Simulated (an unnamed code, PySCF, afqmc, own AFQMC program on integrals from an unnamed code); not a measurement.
# The cost of calculations on CH2Si

CH2Si has 4 atoms, and is taken here as neutral and with spin multiplicity 1. A run at the CCSD(T)/def2-QZVPP level (187 basis functions) finished in 6.0 s in the unnamed code, on one NVIDIA H100 GPU and 1 thread of an AMD EPYC 7R13 (Zen 3).

Neighbour distances: Si–C 1.64 Å, Si–H 1.48 Å, C–H 1.08 Å. Single points, computed with the unnamed code.

| Method | Basis | Energy (hartree) | Correlation energy (hartree) | Wall time | Hardware | Notes |
| --- | --- | --- | --- | --- | --- | --- |
| PBE | cc-pVTZ (92 functions) | −328.47041 | – | 3.2 s | 1 thread, AMD EPYC 7R13 (Zen 3) | unrestricted |
| r²SCAN | cc-pVTZ (92 functions) | −328.61748 | – | 11 s | 1 thread, AMD EPYC 7R13 (Zen 3) | unrestricted |
| HF | cc-pVTZ (92 functions) | −327.85217 | – | 2.9 s | 1 thread, AMD EPYC 7R13 (Zen 3) | unrestricted |
| B3LYP | cc-pVTZ (92 functions) | −328.69287 | – | 3.4 s | 1 thread, AMD EPYC 7R13 (Zen 3) | unrestricted |
| PBE0 | cc-pVTZ (92 functions) | −328.49161 | – | 4.8 s | 1 thread, AMD EPYC 7R13 (Zen 3) | unrestricted |
| ωB97M-V | cc-pVTZ (92 functions) | −328.62360 | – | 15 s | 1 thread, AMD EPYC 7R13 (Zen 3) | unrestricted |
| B2PLYP | cc-pVTZ (92 functions) | −328.50785 | – | 13 s | 1 thread, AMD EPYC 7R13 (Zen 3) | 6 frozen orbitals; unrestricted |
| RPA@PBE | cc-pVTZ (92 functions) | −328.28856 | −0.49717 | 7.0 s | 1 thread, AMD EPYC 7R13 (Zen 3) | 6 frozen orbitals; unrestricted |
| CCSD(T) | cc-pVTZ (92 functions) | −328.14321 | −0.32420 | 2.4 s | 1 thread, AMD EPYC 7R13 (Zen 3) | 6 frozen orbitals |
| CCSD(T) | def2-QZVPP (187 functions) | −328.16599 | −0.33805 | 6.0 s | 1 × NVIDIA H100 + 1 thread, AMD EPYC 7R13 (Zen 3) | 6 frozen orbitals |
| CCSDT(Q) | cc-pVDZ (42 functions) | −328.07744 | −0.28160 | 4.7 s | 1 thread, AMD EPYC 7R13 (Zen 3) | 6 frozen orbitals |
| CCSDTQ | 6-31G (26 functions) | −327.93235 | −0.20028 | 24 s | 1 thread, AMD EPYC 7R13 (Zen 3) | 6 frozen orbitals |
| full CI | 6-31G (26 functions) | −327.93256 | – | 10 s | 1 × NVIDIA H100 + 2 threads, AMD EPYC 7R13 (Zen 3) | 6 frozen orbitals |

No ratio to PBE/cc-pVTZ is drawn for the higher levels, because of different hardware or settings or searches for a lower state. ⟨S²⟩ of the unrestricted determinant reaches 1.22, against 0.00 for a pure spin state. The T1 diagnostic reaches 0.059, so coupled cluster is less dependable here than usual. A busy host probably lengthened the runs of CCSDTQ/6-31G and full CI/6-31G.

The geometry is the same as above. Single point, computed with afqmc (an in-house AFQMC program). Settings: cc-pVDZ (42 functions); 10 correlated electrons; integrals made beforehand. AFQMC/CISD (phaseless, with the CISD trial state; statistical error 1.13 millihartree) result: energy −328.07433 hartree.

Another geometry was used too. Neighbour distances: Si–C 1.64 Å, Si–H 1.49 Å, C–H 1.09 Å. NMR calculations, computed with PySCF 2.14.0 (with in-house routines). Settings: pcSseg-2 (107 functions); density fitting. Hardware for each run: 1 thread of an Arm Neoverse V1.

| Method | Mean C shielding (ppm) | Mean H shielding (ppm) | HOMO–LUMO gap (eV) |
| --- | --- | --- | --- |
| PBE | −44.8 | 26.33 | 1.95 |
| B3LYP | −80.7 | 25.72 | 3.42 |

The CCSD(T)/def2-QZVPP run was launched with `dft run in.yaml --threads 1 --pin off --events-out ev --progress --plain --max-ram 15360MiB --backend cuda --devices 0, --max-vram 18GiB`.

Each time is the wall time of a single run on a shared host, where other jobs can slow it. Other jobs may have used the GPU too. The times of the unnamed code are those of a development build of December 2026. Unless noted, its times include a search for a lower state from other starts. Results belong to these settings; their convergence is not shown here.
